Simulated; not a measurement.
MoHOF5 at 5 levels of theory: results, times and hardware

MoHOF5 has 8 atoms, and is taken here as neutral and with spin multiplicity 3, which need not be its ground state. A run at the CCSD(T)/def2-SVP level (120 basis functions) finished in 5.6 min, on 2 threads of an Intel Xeon Platinum 8259CL (Cascade Lake).

Neighbour distances: Mo–F 1.83 to 1.85 Å, Mo–O 1.83 Å, O–H 0.97 Å. Single points, computed with an electronic-structure code. Settings: def2-TZVP (232 functions); unrestricted; no search from other starts; core potential. Each one ran with 4 threads of an Arm Neoverse V1.

Method     Energy (hartree)  Wall time  Notes
PBE-D4     −643.10095        16 s       started from an earlier run
r²SCAN-D4  −643.40768        31 s       started from an earlier run
PBE0-D4    −643.00243        24 s

No ratio to PBE-D4 is drawn for r²SCAN-D4 or PBE0-D4, because of different settings or a start from an earlier run.

Another geometry was used too. Neighbour distances: Mo–F 1.82 to 1.88 Å, Mo–O 2.27 Å, O–H 0.98 Å. Single points, run with an electronic-structure code. Settings: unrestricted; core potential. Each run used 2 threads of an Intel Xeon Platinum 8259CL (Cascade Lake).

Method   Basis                       Energy (hartree)  Correlation energy (hartree)  Wall time  Notes
MP2      def2-TZVPP (256 functions)  −642.52997        −1.98151                      2.4 min    6 frozen orbitals
CCSD(T)  def2-SVP (120 functions)    −641.26706        −1.49222                      5.6 min    6 frozen orbitals

No cost ratio is given, since the runs differ in settings.

The CCSD(T)/def2-SVP run was launched with:
    dft run input.yaml --threads 2 --pin off --max-ram 5220MiB --events-out events.jsonl --progress --plain --runs-dir runs

Times are wall-clock times, each measured once on a host shared with other jobs, which makes it rough. The times of the program are those of a development build of December 2026. Unless noted, its times include a search for a lower state from other starts. The results hold for the settings shown, and need not be converged.
